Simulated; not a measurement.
# CGe4: results and run times by method

CGe4 has 5 atoms, and is taken here as neutral and with spin multiplicity 1. A run at the CCSD(T)/def2-SVP level (142 basis functions) finished in 27 s, on 4 threads of an Arm Neoverse V2, building on an earlier run. Every run below took under a minute.

Neighbour distances: Ge–Ge 2.48 to 2.55 Å, Ge–C 1.88 to 2.29 Å. Single points, computed with an electronic-structure code. Settings: no search from other starts; started from an earlier run. Hardware for each run: 4 threads of an Arm Neoverse V2.
- PBE-D4 (def2-TZVP, 223 functions; also forces): 3.3 s; energy −8344.85241 hartree, HOMO–LUMO gap 1.76 eV, dipole 0.17 D
- r²SCAN-D4 (def2-TZVP, 223 functions): 7.0 s; energy −8346.06593 hartree, HOMO–LUMO gap 1.96 eV
- B3LYP-D4 (def2-TZVP, 223 functions): 6.0 s; energy −8346.31718 hartree, HOMO–LUMO gap 2.82 eV
- HSE06-D4 (def2-TZVP, 223 functions): 6.0 s; energy −8345.04121 hartree, HOMO–LUMO gap 2.42 eV
- PBE0-D4 (def2-TZVP, 223 functions): 7.5 s; energy −8345.03917 hartree, HOMO–LUMO gap 3.15 eV
- CCSD(T) (def2-SVP, 142 functions; 37 frozen orbitals): 27 s; energy −8339.21161 hartree, correlation energy −1.02176 hartree

No ratio to PBE-D4/def2-TZVP is drawn for the higher levels, since the runs differ in settings.

The CCSD(T)/def2-SVP run was launched with `dft run in.yaml --threads 4 --pin off --events-out ev --progress --plain --max-ram 4787MiB`.

Times are wall-clock times, each measured once on a shared host, where other jobs can slow it. The times of the program are those of a development build of December 2026. The results hold for the settings shown, and need not be converged.
